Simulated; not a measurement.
# What PBE and BHLYP cost for InH2OCl2F

InH2OCl2F has 7 atoms, and is taken here as neutral and with spin multiplicity 1. A geometry optimisation at the BHLYP/def2-SVP level (100 basis functions) needed 39 s, on 2 threads of an Intel Xeon Platinum 8259CL (Cascade Lake).

Neighbour distances at the start include: In–Cl 2.32 Å, In–F 1.92 Å, In–O 1.96 Å, Cl–H 1.33 Å. No bond of normal length joins InHOClF and HCl, which come within 2.12 Å. Geometry optimisation, run with an electronic-structure code. Settings: def2-SVP (100 functions); core potential. BHLYP took 39 s on 2 threads of an Intel Xeon Platinum 8259CL (Cascade Lake). Result: energy −1286.31535 hartree, dipole 1.59 D.

Neighbour distances at the start include: In–Cl 2.34 Å, In–F 1.94 Å, In–O 2.00 Å, Cl–H 1.34 Å. No bond of normal length joins InHOClF and HCl, which come within 2.11 Å. Geometry optimisation, computed with an electronic-structure code. Settings: def2-SVP (100 functions); core potential. PBE took 36 s on 2 threads of an Arm Neoverse V1. Result: energy −1285.94508 hartree, dipole 0.97 D.

The BHLYP run was launched with `dft run input.yaml --threads 2 --pin off --max-ram 3072MiB --backend cpu --events-out ev --progress --plain --runs-dir out`.

Times are wall-clock times, each measured once on a shared host, where other jobs can slow it. The program was a development build of December 2026, and later builds may differ in speed. Unless noted, its times include a search for a lower state from other starts. The results hold for the settings shown, and need not be converged.
